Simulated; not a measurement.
# Pd3Te2 at 2 levels of theory: results, times and hardware

The system is a crystal of composition Pd3Te2. A relaxation of cell and atoms at the r²SCAN level (10 atoms, 10×10×6 k mesh) finished in 5.7 min, on 4 threads of an Arm Neoverse V1. Every run below took under ten minutes.

Starting cell: 10 atoms, space group Cmcm, edges of 6.673, 6.673 and 7.985 Å, angles of 90°, 90° and 146°, 19.86 Å³ per atom. Relaxations of cell and atoms, computed with an electronic-structure code. Settings: a 10×10×6 k mesh; no spin polarisation.

| Method | Basis | Relaxed volume (Å³/atom) | Gap (eV) | Wall time | Hardware |
| --- | --- | --- | --- | --- | --- |
| PBE | PAW, 420 eV | 20.19 | none | 2.4 min | 4 threads, Intel Xeon Platinum 8488C (Sapphire Rapids) |
| r²SCAN | PAW, 500 eV | 19.82 | none | 5.7 min | 4 threads, Arm Neoverse V1 |

No ratio is drawn from the two times, since the runs differ in hardware and settings.

The r²SCAN run was launched with `dft run input.yaml --threads 4 --pin off --max-ram 8192MiB --backend cpu --events-out ev --progress --plain --runs-dir out`.

Each time is the wall time of a single run on a host shared with other jobs, which makes it rough. The times of the program are those of a development build of December 2026. Results belong to these settings; their convergence is not shown here.
